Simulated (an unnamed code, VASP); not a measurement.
# Rb2ZnTe2 at 2 levels of theory: results, times and hardware

The system is a crystal of composition Rb2ZnTe2. A relaxation of cell and atoms at the r²SCAN+rVV10 level (5 atoms, 8×8×8 k mesh) took 5.8 min in the unnamed code, on 2 threads of an Intel Xeon at 2.5 GHz (Skylake/Cascade Lake).

Starting cell: 5 atoms, space group I4/mmm, edges of 10.621 Å, angles of 155.4°, 155.4° and 35°, 41.40 Å³ per atom. Relaxation of cell and atoms, run with the unnamed code. Settings: plane waves to 500 eV with PAW; an 8×8×8 k mesh; no spin polarisation. r²SCAN+rVV10 took 5.8 min on 2 threads of an Intel Xeon at 2.5 GHz (Skylake/Cascade Lake). Result: relaxed volume 41.97 Å³/atom, no gap.

The cell is the same as at the start above. Single point with forces and stress, computed with VASP 6.6.1. Settings: plane waves to 500 eV with PAW (Rb_sv, Te, Zn); a 6×6×6 k mesh; no spin polarisation; PBEsol. Result: no gap, pressure 0.1 GPa, largest force 0.014 eV/Å.

The r²SCAN+rVV10 run was launched with `dft run input.yaml --threads 2 --pin off --max-ram 2211MiB --backend cpu --events-out ev --progress --plain --runs-dir out`.

Each time is the wall time of a single run on a shared host, where other jobs can slow it. The times of the unnamed code are those of a development build of December 2026. The results hold for the settings shown, and need not be converged.
